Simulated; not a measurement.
# What PBE0 and CCSD(T) cost for CH5KOSi

CH5KOSi has 9 atoms, and is taken here as neutral and with spin multiplicity 1. A run at the CCSD(T)/def2-TZVP level (162 basis functions) finished in 37 s, on 2 threads of an Arm Neoverse V1. Every run below took under a minute.

Neighbour distances include: K–Si 3.89 Å, K–O 2.27 Å, Si–O 1.62 Å, Si–C 1.90 Å. Single points, run with an electronic-structure code. Each run used 2 threads of an Arm Neoverse V1.
- PBE0 (def2-TZVPD, 201 functions; also forces): 6.9 s; energy −1005.47471 hartree, HOMO–LUMO gap 4.59 eV, dipole 10.50 D
- CCSD(T) (def2-TZVP, 162 functions; 12 frozen orbitals): 37 s; energy −1004.64042 hartree, correlation energy −0.76721 hartree

No cost ratio is given, since the runs differ in settings.

The CCSD(T)/def2-TZVP run was launched with `dft run input.yaml --threads 2 --pin off --max-ram 4350MiB --events-out events.jsonl --progress --plain --runs-dir runs`.

Each time is the wall time of a single run on a host shared with other jobs, which makes it rough. The program was a development build of December 2026, and later builds may differ in speed. Unless noted, its times include a search for a lower state from other starts. Results belong to these settings; their convergence is not shown here.
